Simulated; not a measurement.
# The cost of calculations on Na3MgBiO4

The system is a crystal of composition Na3MgBiO4. A relaxation of cell and atoms at the r²SCAN level (9 atoms, 4×8×4 k mesh) took 13 min, on 1 thread of a virtual AMD Turin (Zen 5).

Starting cell: 9 atoms, space group Pm, edges of 6.341, 3.401 and 6.774 Å, angles of 90°, 97.3° and 90°, 16.10 Å³ per atom. Relaxations of cell and atoms, computed with an electronic-structure code. Settings: a 4×8×4 k mesh; no spin polarisation.

| Method | Basis | Relaxed volume (Å³/atom) | Gap (eV) | Wall time | Hardware |
| --- | --- | --- | --- | --- | --- |
| PBE | PAW, 420 eV | 16.18 | 1.37 | 5.3 min | 1 thread, Arm Neoverse V2 |
| r²SCAN | PAW, 500 eV | 15.26 | 1.54 | 13 min | 1 thread, virtual AMD Turin (Zen 5) |

No ratio is drawn from the two times, since the runs differ in hardware and settings.

The r²SCAN run was launched with `dft run input.yaml --threads 1 --pin off --max-ram 3072MiB --backend cpu --events-out ev --progress --plain --runs-dir out`.

Each time is the wall time of a single run on a shared host, where other jobs can slow it. The times of the program are those of a development build of December 2026. Gaps are read on the k mesh, which can miss the band edges. The results hold for the settings shown, and need not be converged.
